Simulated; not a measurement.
# The cost of calculations on InAl2N3

The system is a crystal of composition InAl2N3. A relaxation of cell and atoms at the r²SCAN+rVV10 level (12 atoms, 6×6×4 k mesh) needed 41 s, on one NVIDIA H100 GPU and 2 threads of an AMD EPYC 7R13 (Zen 3). Every run below took under a minute.

Starting cell: 12 atoms, space group Cmc2_1, edges of 5.628, 5.628 and 5.207 Å, angles of 90°, 90° and 59.8°, 11.88 Å³ per atom. Relaxations of cell and atoms, run with an electronic-structure code. Settings: no spin polarisation.

| Method | Basis | k mesh | Relaxed volume (Å³/atom) | Gap (eV) | Wall time | Hardware | Notes |
| --- | --- | --- | --- | --- | --- | --- | --- |
| PBEsol | PAW, 420 eV | 6×6×6 | 11.88 | 2.25 | 27 s | 4 threads, Intel Xeon at 2.7 GHz |  |
| r²SCAN+rVV10 | PAW, 500 eV | 6×6×4 | 11.80 | 2.75 | 41 s | 1 × NVIDIA H100 + 2 threads, AMD EPYC 7R13 (Zen 3) | also fields on a grid |

No ratio is drawn from the two times, since the runs differ in hardware and settings.

Each time is the wall time of a single run on a shared host, where other jobs can slow it. Other jobs may have used the GPU too. The program was a development build of December 2026, and later builds may differ in speed. Gaps are read on the k mesh, which can miss the band edges. The results hold for the settings shown, and need not be converged.
